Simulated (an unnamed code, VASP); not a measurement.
Timings for Ta18: r²SCAN

The system is an interface cell of composition Ta18. A relaxation of the atoms and part of the cell at the r²SCAN+rVV10 level (18 atoms, 12×12×4 k mesh) finished in 7.1 min in the unnamed code, on 4 threads of an Intel Xeon Platinum 8259CL (Cascade Lake).

Starting cell: 18 atoms, edges of 4.659, 4.659 and 17.109 Å, angles of 90°, 90° and 120°. Relaxation of the atoms and part of the cell, computed with the unnamed code. Further output: fields on a grid. Settings: plane waves to 500 eV with PAW (an earlier set); a 12×12×4 k mesh; no spin polarisation. r²SCAN+rVV10 took 7.1 min on 4 threads of an Intel Xeon Platinum 8259CL (Cascade Lake). Result: no gap.

Another structure of this composition: 18 atoms, edges of 4.600, 4.600 and 16.861 Å, angles of 90°, 90° and 120°. Single point with forces and stress, computed with VASP 6.6.1. Settings: plane waves to 400 eV with PAW (Ta_pv); a 9×9×3 k mesh; no spin polarisation; LDA. Result: no gap.

The r²SCAN+rVV10 run was launched with:
    dft run input.yaml --threads 4 --pin off --max-ram 10240MiB --backend cpu --events-out ev --progress --plain --runs-dir out

Each time is the wall time of a single run on a shared host, where other jobs can slow it. The times of the unnamed code are those of a development build of December 2026. The results hold for the settings shown, and need not be converged.
